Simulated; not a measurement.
# Timings for CH2AlClLi: PBE, CCSD(T) and more

CH2AlClLi has 6 atoms, and is taken here with a charge of +1 and with spin multiplicity 1. A run at the CCSD(T)/def2-TZVPP level (162 basis functions) needed 9.5 s, on 2 threads of an Intel Xeon 6975P-C (Granite Rapids). Every run below took under ten seconds.

Neighbour distances include: C–Cl 1.75 Å, Al–C 1.81 Å, Li–C 1.99 Å, Cl–H 1.32 Å. Single points, run with an electronic-structure code. Settings: def2-TZVPP (162 functions). Each one ran with 2 threads of an Intel Xeon 6975P-C (Granite Rapids).
- PBE-D4: 1.1 s; energy −748.72299 hartree
- r²SCAN-D4: 2.1 s; energy −749.02702 hartree
- B3LYP-D4: 1.4 s; energy −749.16462 hartree
- PBE0-D4: 1.2 s; energy −748.78118 hartree, HOMO–LUMO gap 4.20 eV
- ωB97M-V: 3.8 s; energy −749.04531 hartree
- CCSD(T) (11 frozen orbitals): 9.5 s; energy −748.08119 hartree, correlation energy −0.52713 hartree

On like hardware and at like settings, r²SCAN-D4 took about 2.0 times as long as PBE-D4, ωB97M-V about 3.6 times and CCSD(T) about 9.1 times.

The CCSD(T) run was launched with `dft run in.yaml --threads 2 --pin off --events-out ev --progress --plain --max-ram 4352MiB`.

Each time is the wall time of a single run on a host shared with other jobs, which makes it rough. The times of the program are those of a development build of December 2026. Unless noted, its times include a search for a lower state from other starts. Results belong to these settings; their convergence is not shown here.
